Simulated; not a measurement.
# Timings for C2BFLi: HF and r²SCAN

C2BFLi (SMILES [Li][B]C#CF) has 5 atoms, and is taken here as neutral and with spin multiplicity 2. A run at the r²SCAN-D4/def2-SVP level (65 basis functions) took 32 s, on 1 thread of an Arm Neoverse V1. Every run below took under a minute.

Neighbour distances: C–F 1.31 Å, C–C 1.23 Å, B–C 1.43 Å, Li–B 1.99 Å. Single points, computed with an electronic-structure code. Settings: unrestricted. Hardware for each run: 1 thread of an Arm Neoverse V1.

| Method | Basis | Energy (hartree) | Wall time | Notes |
| --- | --- | --- | --- | --- |
| r²SCAN-D4 | def2-SVP (65 functions) | −207.96904 | 32 s | no search from other starts |
| HF | STO-3G (25 functions) | −204.36793 | 3.9 s |  |

No cost ratio is given, since the runs differ in settings. ⟨S²⟩ of the unrestricted determinant reaches 1.03, against 0.75 for a pure spin state.

The r²SCAN-D4/def2-SVP run was launched with `dft run input.yaml --threads 1 --pin off --max-ram 2610MiB --events-out events.jsonl --progress --plain --runs-dir runs`.

Times are wall-clock times, each measured once on a host shared with other jobs, which makes it rough. The times of the program are those of a development build of December 2026. Unless noted, its times include a search for a lower state from other starts. Results belong to these settings; their convergence is not shown here.
